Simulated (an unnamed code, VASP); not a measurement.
# Timings for MgTi: PBE, HSE06 and more

The system is a crystal of composition MgTi. A run at the HSE06 level (2 atoms, 6×6×3 k mesh) finished in 11 s in the unnamed code, on 2 threads of an Arm Neoverse V2.

Cell: 2 atoms, space group P-6m2, edges of 2.894, 2.894 and 5.259 Å, angles of 90°, 90° and 120°, 19.08 Å³ per atom. Single points with forces and stress, run with the unnamed code. Settings: no spin polarisation.

| Method | Basis | k mesh | Gap (eV) | Pressure (GPa) | Wall time | Hardware | Notes |
| --- | --- | --- | --- | --- | --- | --- | --- |
| LDA | PAW, 420 eV | 24×24×10 | none | −4.7 | 23 s | 1 thread, Arm Neoverse V1 |  |
| PBE | PAW, 420 eV | 11×11×5 | none | 0.4 | 1.6 s | 2 threads, Arm Neoverse V1 |  |
| r²SCAN | PAW, 500 eV | 6×6×4 | none | 0.2 | 3.7 s | 1 thread, Arm Neoverse V1 |  |
| HSE06 | PAW, 420 eV | 6×6×3 | none | −0.3 | 11 s | 2 threads, Arm Neoverse V2 | also DOS |
| PBE0 | PAW, 420 eV | 6×6×3 | none | −0.5 | 14 s | 2 threads, Arm Neoverse V2 | also DOS |

No ratio to PBE is drawn for r²SCAN, HSE06 or PBE0, since the runs differ in hardware and settings.

The starting cell is the same as above. Relaxations of cell and atoms, computed with VASP 6.6.1. Settings: a 13×13×7 k mesh; no spin polarisation. Each run used 1 MPI rank on an Intel Xeon.

| Method | Basis | Relaxed volume (Å³/atom) | Gap (eV) |
| --- | --- | --- | --- |
| PBEsol | PAW (Mg, Ti_sv), 600 eV | 18.62 | none |
| r²SCAN | PAW (Mg, Ti_sv), 660 eV | 19.12 | none |

r²SCAN includes a first relaxation with PBE.

The HSE06 run was launched with `dft run input.yaml --threads 2 --pin off --max-ram 5632MiB --backend cpu --events-out ev --progress --plain --runs-dir out`.

Each time is the wall time of a single run on a shared host, where other jobs can slow it. The times of the unnamed code are those of a development build of December 2026. Results belong to these settings; their convergence is not shown here.
